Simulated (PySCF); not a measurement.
C3H4BBrO2 at 3 levels of theory: results, times and hardware

C3H4BBrO2 (SMILES Br[BH-]1OC=CC=[O+]1) has 11 atoms, and is taken here as neutral and with spin multiplicity 1. An NMR calculation at the PBE0/pcSseg-1 level (163 basis functions) finished in 30 s in PySCF, on 1 thread of an Arm Neoverse V1. Every run below took under a minute.

Neighbour distances include: B–Br 1.99 Å, C–O 1.27 Å, B–O 1.51 Å, C–C 1.39 Å. NMR calculations, run with PySCF 2.14.0 (with in-house routines). Settings: density fitting. Hardware for each run: 1 thread of an Arm Neoverse V1.

Method  Basis                         Mean C shielding (ppm)  Mean H shielding (ppm)  HOMO–LUMO gap (eV)  Wall time  Notes
PBE     aug-pcSseg-1 (242 functions)  25.0                    24.79                   2.42                54 s       also field gradients and a triplet excitation
PBE0    pcSseg-1 (163 functions)      26.1                    25.02                   4.40                30 s       also field gradients, a triplet excitation and fields on a grid
ωB97X   aug-pcSseg-1 (242 functions)  25.6                    24.93                   8.92                50 s

No ratio to PBE/aug-pcSseg-1 is drawn for PBE0/pcSseg-1 or ωB97X/aug-pcSseg-1, since the runs differ in settings.

Each time is the wall time of a single run on a shared host, where other jobs can slow it. Results belong to these settings; their convergence is not shown here.
